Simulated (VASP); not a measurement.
# Timings for Pd2Hg: LDA and r²SCAN

The system is a crystal of composition Pd2Hg. A run at the r²SCAN level (6 atoms, 10×10×3 k mesh) took 14 min in VASP, with 1 MPI rank on an AMD EPYC (Zen 5).

Cell: 6 atoms, space group Cmc2_1, edges of 3.471, 3.471 and 10.516 Å, angles of 90°, 90° and 111.5°, 19.64 Å³ per atom. Single point with forces and stress, computed with VASP 6.6.1. Settings: plane waves to 500 eV with PAW (Hg, Pd); a 10×10×4 k mesh; no spin polarisation. LDA took 3.9 min with 1 MPI rank on an Intel Xeon (Emerald Rapids). Result: no gap, pressure 36.1 GPa, largest force 12.840 eV/Å.

The forces show that the atoms are well away from equilibrium.

Another cell: 6 atoms, space group Cmc2_1, edges of 3.534, 3.534 and 10.708 Å, angles of 90°, 90° and 111.5°, 20.74 Å³ per atom. Single point with forces, stress and fields on a grid, run with VASP 6.6.1. Settings: plane waves to 520 eV with PAW (Hg, Pd); a 10×10×3 k mesh; no spin polarisation. r²SCAN took 14 min with 1 MPI rank on an AMD EPYC (Zen 5). Result: no gap, pressure 32.8 GPa, largest force 11.495 eV/Å.

The forces show that the atoms are well away from equilibrium. The time of r²SCAN includes a first step with PBE, which took 2.9 min.

Each step of the r²SCAN run was launched with `mpirun -np 1 vasp_std > vasp.out`.

Each time is the wall time of a single run on a host shared with other jobs, which makes it rough. Results belong to these settings; their convergence is not shown here.
